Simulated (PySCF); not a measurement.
# CH8ClPSi2: results and run times by method

CH8ClPSi2 (SMILES [SiH3]P[SiH2]CCl) has 13 atoms, and is taken here as neutral and with spin multiplicity 1. A TDDFT calculation at the PBE0/def2-SVPD level (183 basis functions) finished in 15 s in PySCF, on 1 thread of an AMD EPYC 9R14 (Zen 4).

Neighbour distances include: Si–P 2.23 to 2.24 Å, C–Cl 1.78 Å, Si–C 1.91 Å, P–H 1.38 Å. TDDFT calculations with polarisability, run with PySCF 2.14.0 (with in-house routines). Settings: density fitting.

| Method | Basis | Lowest singlet excitation (eV) | HOMO–LUMO gap (eV) | Wall time | Hardware | Notes |
| --- | --- | --- | --- | --- | --- | --- |
| PBE | MINI (49 functions) | 5.54 | 5.41 | 5.3 s | 1 thread, Arm Neoverse V1 | 3 singlets and 5 triplets; Tamm–Dancoff |
| PBE0 | def2-SVPD (183 functions) | 5.80 | 7.09 | 15 s | 1 thread, AMD EPYC 9R14 (Zen 4) | 6 singlets and 2 triplets |

No cost ratio is given, since the runs differ in hardware and settings.

Times are wall-clock times, each measured once on a shared host, where other jobs can slow it. The results hold for the settings shown, and need not be converged.
